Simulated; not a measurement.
# C4H8S2Si: results and run times by method

C4H8S2Si (SMILES C1CC2(CS[SiH2]2)S1) has 15 atoms, and is taken here as neutral and with spin multiplicity 1. A run at the r²SCAN-D4/def2-SVP level (150 basis functions) needed 3.3 s, on 4 threads of an Arm Neoverse V1. Every run below took under ten seconds.

Neighbour distances include: Si–S 2.15 Å, C–S 1.83 to 1.85 Å, Si–C 1.91 Å, C–C 1.52 to 1.53 Å. Single points, computed with an electronic-structure code. Each run used 4 threads of an Arm Neoverse V1.

| Method | Basis | Energy (hartree) | Wall time | Notes |
| --- | --- | --- | --- | --- |
| r²SCAN-D4 | def2-SVP (150 functions) | −1242.46879 | 3.3 s | no search from other starts |
| HF | STO-3G (55 functions) | −1226.25866 | 0.26 s |  |

No cost ratio is given, since the runs differ in settings.

The r²SCAN-D4/def2-SVP run was launched with `dft run input.yaml --threads 4 --pin off --max-ram 7830MiB --events-out events.jsonl --progress --plain --runs-dir runs`.

Times are wall-clock times, each measured once on a host shared with other jobs, which makes it rough. The program was a development build of December 2026, and later builds may differ in speed. Unless noted, its times include a search for a lower state from other starts. The results hold for the settings shown, and need not be converged.
